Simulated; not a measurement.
The cost of calculations on KFeSe2

The system is a crystal of composition KFeSe2. A run at the r²SCAN level (8 atoms, 5×5×6 k mesh) took 4.5 min, on 1 thread of an Arm Neoverse V1, building on an earlier run. Every run below took under ten minutes.

Starting cell: 8 atoms, space group C2/c, edges of 6.812, 6.812 and 5.550 Å, angles of 101.8°, 101.8° and 114.9°, 27.01 Å³ per atom. Relaxation of cell and atoms, computed with an electronic-structure code. Further output: populations. Settings: plane waves to 420 eV with PAW; a 6×6×8 k mesh; spin-polarised. PBE took 6.9 min on 4 threads of an Intel Xeon at 2.7 GHz. Result: relaxed volume 28.08 Å³/atom, gap 0.50 eV.

Another cell: 8 atoms, space group C2/c, edges of 6.936, 6.936 and 5.652 Å, angles of 77.9°, 77.9° and 115.8°, 28.11 Å³ per atom. Single point with forces, stress, bands on a path, DOS, Bader charges, populations and fields on a grid, computed with an electronic-structure code. Settings: plane waves to 500 eV with PAW; a 5×5×6 k mesh; no spin polarisation; started from an earlier run. r²SCAN took 4.5 min on 1 thread of an Arm Neoverse V1. Result: no gap, pressure −5.3 GPa, largest force 1.598 eV/Å.

The forces show that the atoms are well away from equilibrium.

The r²SCAN run was launched with:
    dft run input.yaml --threads 1 --pin off --max-ram 2560MiB --backend cpu --events-out ev --progress --plain --runs-dir out

Times are wall-clock times, each measured once on a host shared with other jobs, which makes it rough. The times of the program are those of a development build of December 2026. With spin, its times can include a search for a lower state. Gaps are read on the k mesh, which can miss the band edges. The results hold for the settings shown, and need not be converged.
